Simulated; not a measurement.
# How long does r²SCAN take for CH3Al2FGe?

CH3Al2FGe has 8 atoms, and is taken here as neutral and with spin multiplicity 1. A run at the r²SCAN-D4/def2-SVP level (111 basis functions) needed 1.9 s, on 2 threads of an Arm Neoverse V2. Every run below took under ten seconds.

Neighbour distances include: Al–Ge 2.47 to 2.66 Å, Ge–C 2.07 Å, Al–Al 2.59 Å, Al–F 1.66 Å. Single points, run with an electronic-structure code. Hardware for each run: 2 threads of an Arm Neoverse V2.

| Method | Basis | Energy (hartree) | Wall time | Notes |
| --- | --- | --- | --- | --- |
| r²SCAN-D4 | def2-SVP (111 functions) | −2700.97938 | 1.9 s | no search from other starts |
| HF | STO-3G (49 functions) | −2666.84652 | 0.24 s |  |

No ratio is drawn from the two times, since the runs differ in settings.

The r²SCAN-D4/def2-SVP run was launched with `dft run input.yaml --threads 2 --pin off --max-ram 4350MiB --events-out events.jsonl --progress --plain --runs-dir runs`.

Each time is the wall time of a single run on a shared host, where other jobs can slow it. The program was a development build of December 2026, and later builds may differ in speed. Unless noted, its times include a search for a lower state from other starts. Results belong to these settings; their convergence is not shown here.
